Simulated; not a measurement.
# The cost of calculations on KTaO3

The system is a periodic cell of composition KTaO3. A run at the r²SCAN level (10 atoms, 6×6×6 k mesh) needed 24 s, on 2 threads of an Arm Neoverse V1. Every run below took under a minute.

Cell: 10 atoms, edges of 5.644 Å, angles of 60°, 12.71 Å³ per atom. Single points with forces, stress and bands on a path, run with an electronic-structure code. Settings: a 6×6×6 k mesh; no spin polarisation. Hardware for each run: 2 threads of an Arm Neoverse V1.

| Method | Basis | Gap (eV) | Pressure (GPa) | Largest force (eV/Å) | Wall time |
| --- | --- | --- | --- | --- | --- |
| PBE | PAW, 420 eV | 2.23 | 5.1 | 0.022 | 12 s |
| r²SCAN | PAW, 500 eV | 2.64 | 0.0 | 0.001 | 24 s |

No cost ratio is given, since the runs differ in settings.

The r²SCAN run was launched with `dft run input.yaml --threads 2 --pin off --max-ram 3686MiB --backend cpu --events-out ev --progress --plain --runs-dir out`.

Times are wall-clock times, each measured once on a host shared with other jobs, which makes it rough. The program was a development build of December 2026, and later builds may differ in speed. Gaps are read on the k mesh, which can miss the band edges. The results hold for the settings shown, and need not be converged.
